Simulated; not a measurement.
C4H12CdN2: results and run times by method

C4H12CdN2 (SMILES C[N](C)[Cd][N](C)C) has 19 atoms, and is taken here as neutral and with spin multiplicity 1. A run at the CCSD(T)/def2-TZVPP level (410 basis functions) finished in 84 s, on one NVIDIA H100 GPU and 2 threads of an AMD EPYC 7R13 (Zen 3). Every run below took under five minutes.

Neighbour distances: Cd–N 2.00 Å, C–N 1.44 Å, C–H 1.09 to 1.10 Å. Single points, run with an electronic-structure code. Settings: core potential. Each run used one NVIDIA H100 GPU and 2 threads of an AMD EPYC 7R13 (Zen 3).

Method      Basis                       Energy (hartree)  Correlation energy (hartree)  HOMO–LUMO gap (eV)  Dipole (D)  Wall time  Notes
LDA         def2-TZVPP (410 functions)  −434.27685        –                             2.88                –           8.0 s
revPBE-D4   def2-TZVPP (410 functions)  −436.98553        –                             2.99                –           7.0 s
B97M-V      def2-TZVPP (410 functions)  −436.94884        –                             3.23                –           11 s
r²SCAN-D4   def2-TZVPP (410 functions)  −436.87010        –                             3.36                0.38        7.5 s      also forces
HSE06-D4    def2-TZVPP (410 functions)  −436.63280        –                             4.21                –           11 s
PBE0-D4     def2-TZVPP (410 functions)  −436.65044        –                             4.98                –           7.5 s
r²SCANh-D4  def2-TZVPP (410 functions)  −436.84197        –                             4.12                –           8.0 s
PBE-QIDH    def2-TZVPP (410 functions)  −436.55777        –                             –                   –           14 s       6 frozen orbitals
MP2         def2-QZVPP (790 functions)  −436.29157        −2.02077                      –                   –           17 s       6 frozen orbitals
RPA@PBE     def2-TZVPP (410 functions)  −437.00074        −2.83558                      –                   –           14 s       6 frozen orbitals
CCSD(T)     def2-TZVPP (410 functions)  −436.20705        −1.95321                      –                   –           84 s       6 frozen orbitals

No ratio to LDA/def2-TZVPP is drawn for the higher levels, because of different settings or a GPU on a shared host.

The CCSD(T)/def2-TZVPP run was launched with:
    dft run in.yaml --threads 2 --pin off --events-out ev --progress --plain --max-ram 32768MiB --backend cuda --devices 0, --max-vram 18GiB

Each time is the wall time of a single run on a host shared with other jobs, which makes it rough. Other jobs may have used the GPU too. The program was a development build of December 2026, and later builds may differ in speed. Unless noted, its times include a search for a lower state from other starts. Results belong to these settings; their convergence is not shown here.
